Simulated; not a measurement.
The cost of calculations on C2H6GeOS

C2H6GeOS (SMILES OC(S)=[CH][GeH3]) has 11 atoms, and is taken here as neutral and with spin multiplicity 1. A run at the CCSD(T)/def2-TZVPP level (267 basis functions) finished in 4.9 min, on 4 threads of an Arm Neoverse V1.

Neighbour distances include: Ge–C 1.92 Å, C–S 1.76 Å, C–O 1.35 Å, C–C 1.34 Å. Single points, run with an electronic-structure code. Each run used 4 threads of an Arm Neoverse V1.

Method     Basis                       Energy (hartree)  Correlation energy (hartree)  HOMO–LUMO gap (eV)  Dipole (D)  Wall time  Notes
PBE-D4     def2-TZVPP (267 functions)  −2629.62325       –                             4.42                0.84        3.1 s      also forces
r²SCAN-D4  def2-TZVPP (267 functions)  −2630.16849       –                             4.84                0.88        6.0 s      also forces
PBE0-D4    def2-TZVPP (267 functions)  −2629.71639       –                             6.47                –           4.2 s
ωB97M-V    def2-TZVPP (267 functions)  −2630.08172       –                             10.62               0.86        15 s       also forces
ωB97X-V    def2-TZVPP (267 functions)  −2629.98605       –                             10.86               –           10 s
B2PLYP     def2-TZVPP (267 functions)  −2629.66657       –                             –                   –           8.0 s      17 frozen orbitals
MP2        def2-QZVPP (510 functions)  −2628.41104       −1.32185                      –                   –           33 s       17 frozen orbitals
CCSD(T)    def2-TZVPP (267 functions)  −2628.11458       −1.08565                      –                   –           4.9 min    17 frozen orbitals

At the same numerical settings on the same kind of machine, r²SCAN-D4/def2-TZVPP took about 1.9 times as long as PBE-D4/def2-TZVPP, and ωB97M-V/def2-TZVPP about 4.7 times. No ratio to PBE-D4/def2-TZVPP is drawn for the other higher levels, since the runs differ in settings.

The CCSD(T)/def2-TZVPP run was launched with:
    dft run in.yaml --threads 4 --pin off --events-out ev --progress --plain --max-ram 10444MiB

Times are wall-clock times, each measured once on a host shared with other jobs, which makes it rough. The times of the program are those of a development build of December 2026. Unless noted, its times include a search for a lower state from other starts. Results belong to these settings; their convergence is not shown here.
